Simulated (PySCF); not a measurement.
# C5H10GeSe at 2 levels of theory: results, times and hardware

C5H10GeSe (SMILES [GeH3][Se]C=C1CCC1) has 17 atoms, and is taken here as neutral and with spin multiplicity 1. A run at the PBE0/def2-SVP level (184 basis functions) finished in 13 s in PySCF, on 1 thread of an AMD EPYC 7B13 (Zen 3). Every run below took under a minute.

Neighbour distances include: Ge–Se 2.32 Å, C–Se 1.94 Å, C–C 1.32 to 1.54 Å, Ge–H 1.50 to 1.51 Å. NMR calculation, run with PySCF 2.14.0 (with in-house routines). Settings: pcSseg-1 (217 functions); density fitting. WP04 took 42 s on 1 thread of an AMD EPYC 7B13 (Zen 3). Result: mean C shielding 100.1 ppm, mean H shielding 28.78 ppm, HOMO–LUMO gap 5.16 eV.

The geometry is the same as above. Single point, computed with PySCF 2.14.0 (with in-house routines). Settings: def2-SVP (184 functions); density fitting. PBE0 took 13 s on 1 thread of an AMD EPYC 7B13 (Zen 3). Result: energy −4673.59068 hartree, HOMO–LUMO gap 6.13 eV, dipole 1.90 D.

Each time is the wall time of a single run on a host shared with other jobs, which makes it rough. The results hold for the settings shown, and need not be converged.
